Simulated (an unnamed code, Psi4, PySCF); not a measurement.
# Timings for C2H4Cl: PBE, CCSD(T) and more

C2H4Cl has 7 atoms, and is taken here as neutral and with spin multiplicity 2. A run at the CCSD(T)/def2-TZVPP level (160 basis functions) took 86 s in the unnamed code, on 2 threads of an Arm Neoverse V1.

Neighbour distances: C–Cl 1.70 Å, C–C 1.47 Å, C–H 1.08 to 1.10 Å. Single points, computed with the unnamed code. Settings: unrestricted. Hardware for each run: 2 threads of an Arm Neoverse V1.

| Method | Basis | Energy (hartree) | Correlation energy (hartree) | Wall time | Notes |
| --- | --- | --- | --- | --- | --- |
| LDA | def2-TZVPP (160 functions) | −536.56309 | – | 1.4 s |  |
| PBE-D4 | def2-TZVPP (160 functions) | −538.51175 | – | 2.6 s |  |
| B97M-V | def2-TZVPP (160 functions) | −538.68747 | – | 12 s |  |
| r²SCAN-D4 | def2-TZVPP (160 functions) | −538.73044 | – | 6.0 s |  |
| HF | STO-3G (23 functions) | −531.66550 | – | 0.10 s |  |
| B3LYP-D4 | def2-TZVPP (160 functions) | −538.83349 | – | 3.5 s |  |
| PBE0-D4 | def2-TZVPP (160 functions) | −538.56174 | – | 3.5 s |  |
| ωB97M-V | def2-TZVPP (160 functions) | −538.73413 | – | 11 s |  |
| B2PLYP | def2-TZVPP (160 functions) | −538.59872 | – | 4.9 s | 7 frozen orbitals |
| MP2 | def2-QZVPP (304 functions) | −538.13167 | −0.55076 | 15 s | 7 frozen orbitals |
| RPA@PBE | def2-TZVPP (160 functions) | −538.40455 | −0.87438 | 4.5 s | 7 frozen orbitals |
| CCSD(T) | def2-TZVPP (160 functions) | −538.13837 | −0.57413 | 86 s | 7 frozen orbitals |

No ratio to PBE-D4/def2-TZVPP is drawn for the higher levels, because of different settings or searches for a lower state.

Another geometry was used too. Neighbour distances: C–Cl 1.70 Å, C–C 1.48 Å, C–H 1.07 to 1.10 Å. Single points, run with Psi4 1.11. Settings: unrestricted.

| Method | Basis | Energy (hartree) | Correlation energy (hartree) | Dipole (D) | Notes |
| --- | --- | --- | --- | --- | --- |
| BLYP | def2-SVP (66 functions) | −538.50040 | – | 1.09 |  |
| HSE06 | 6-311+G** (98 functions) | −538.56998 | – | 1.56 |  |
| CCSD | 6-311+G** (98 functions) | −538.00693 | −0.45726 | – | 7 frozen orbitals |

No ratio to BLYP/def2-SVP is drawn for HSE06/6-311+G** or CCSD/6-311+G**, since the runs differ in hardware and settings.

Neighbour distances at the start: C–Cl 1.73 Å, C–C 1.48 Å, C–H 1.10 to 1.12 Å. Geometry optimisations, run with the unnamed code. Settings: unrestricted.

| Method | Basis | Energy (hartree) | Dipole (D) | Wall time | Hardware |
| --- | --- | --- | --- | --- | --- |
| PBE-D4 | def2-SVP (66 functions) | −538.26097 | 1.26 | 5.6 s | 2 threads, virtual AMD Turin (Zen 5) |
| r²SCAN-D4 | def2-TZVPP (160 functions) | −538.73050 | 1.56 | 28 s | 4 threads, Intel Xeon Platinum 8375C (Ice Lake) |
| B3LYP-D4 | def2-TZVPP (160 functions) | −538.83360 | 1.48 | 25 s | 4 threads, Intel Xeon Platinum 8375C (Ice Lake) |

No ratio to PBE-D4/def2-SVP is drawn for r²SCAN-D4/def2-TZVPP or B3LYP-D4/def2-TZVPP, since the runs differ in hardware and settings.

Another geometry was used too. Neighbour distances: C–Cl 1.71 Å, C–C 1.48 Å, C–H 1.09 to 1.11 Å. Single points, computed with PySCF 2.14.0 (with in-house routines). Settings: def2-TZVP (123 functions); unrestricted; density fitting. Hardware for each run: 1 thread of an Arm Neoverse V1.

| Method | Energy (hartree) | Dipole (D) |
| --- | --- | --- |
| OPBE | −538.75562 | 1.44 |
| r²SCAN-D3(BJ) | −538.72894 | 1.55 |
| PBE0-D3(BJ) | −538.56055 | 1.52 |

The CCSD(T)/def2-TZVPP run was launched with `dft run in.yaml --threads 2 --pin off --events-out ev --progress --plain --max-ram 4352MiB`.

Times are wall-clock times, each measured once on a shared host, where other jobs can slow it. The unnamed code was a development build of December 2026, and later builds may differ in speed. Unless noted, its times include a search for a lower state from other starts. Results belong to these settings; their convergence is not shown here.
